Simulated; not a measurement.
# What LDA and CCSD(T) cost for C2H6ClInSi

C2H6ClInSi (SMILES C=[C]([SiH3])[InH][Cl]) has 11 atoms, and is taken here as neutral and with spin multiplicity 1. A run at the CCSD(T)/def2-TZVPP level (280 basis functions) finished in 87 s, on 4 threads of an AMD EPYC 9R45 (Zen 5).

Neighbour distances include: In–Cl 2.36 Å, In–C 2.13 Å, Si–C 1.86 Å, C–C 1.34 Å. Single points, run with an electronic-structure code. Settings: core potential. Each run used 4 threads of an AMD EPYC 9R45 (Zen 5).

| Method | Basis | Energy (hartree) | Correlation energy (hartree) | HOMO–LUMO gap (eV) | Dipole (D) | Wall time | Notes |
| --- | --- | --- | --- | --- | --- | --- | --- |
| LDA | def2-TZVPP (280 functions) | −1015.98097 | – | 3.76 | – | 0.70 s |  |
| revPBE-D4 | def2-TZVPP (280 functions) | −1019.61798 | – | 3.95 | – | 1.1 s |  |
| B97M-V | def2-TZVPP (280 functions) | −1019.52663 | – | 4.25 | – | 3.8 s |  |
| r²SCAN-D4 | def2-TZVPP (280 functions) | −1019.67818 | – | 4.31 | 2.39 | 2.2 s | also forces |
| BHLYP-D4 | def2-TZVPP (280 functions) | −1019.59801 | – | 7.63 | – | 1.8 s |  |
| HSE06-D4 | def2-TZVPP (280 functions) | −1019.32382 | – | 5.07 | – | 1.9 s |  |
| PBE0-D4 | def2-TZVPP (280 functions) | −1019.34497 | – | 5.83 | – | 1.6 s |  |
| PBE-QIDH | def2-TZVPP (280 functions) | −1018.95228 | – | – | – | 3.0 s | 16 frozen orbitals |
| MP2 | def2-QZVPP (516 functions) | −1018.13104 | −1.16108 | – | – | 9.5 s | 16 frozen orbitals |
| RPA@PBE | def2-TZVPP (280 functions) | −1018.38081 | −1.51009 | – | – | 2.7 s | 16 frozen orbitals |
| CCSD(T) | def2-TZVPP (280 functions) | −1017.95462 | −1.01124 | – | – | 87 s | 16 frozen orbitals |

At the same numerical settings on the same kind of machine, PBE-QIDH/def2-TZVPP took about 2.8 times as long as revPBE-D4/def2-TZVPP, RPA@PBE/def2-TZVPP about 2.6 times and CCSD(T)/def2-TZVPP about 83 times. No ratio to revPBE-D4/def2-TZVPP is drawn for r²SCAN-D4/def2-TZVPP or MP2/def2-QZVPP, since the runs differ in settings.

The CCSD(T)/def2-TZVPP run was launched with `dft run in.yaml --threads 4 --pin off --events-out ev --progress --plain --max-ram 10444MiB`.

Each time is the wall time of a single run on a shared host, where other jobs can slow it. The times of the program are those of a development build of December 2026. Unless noted, its times include a search for a lower state from other starts. Results belong to these settings; their convergence is not shown here.
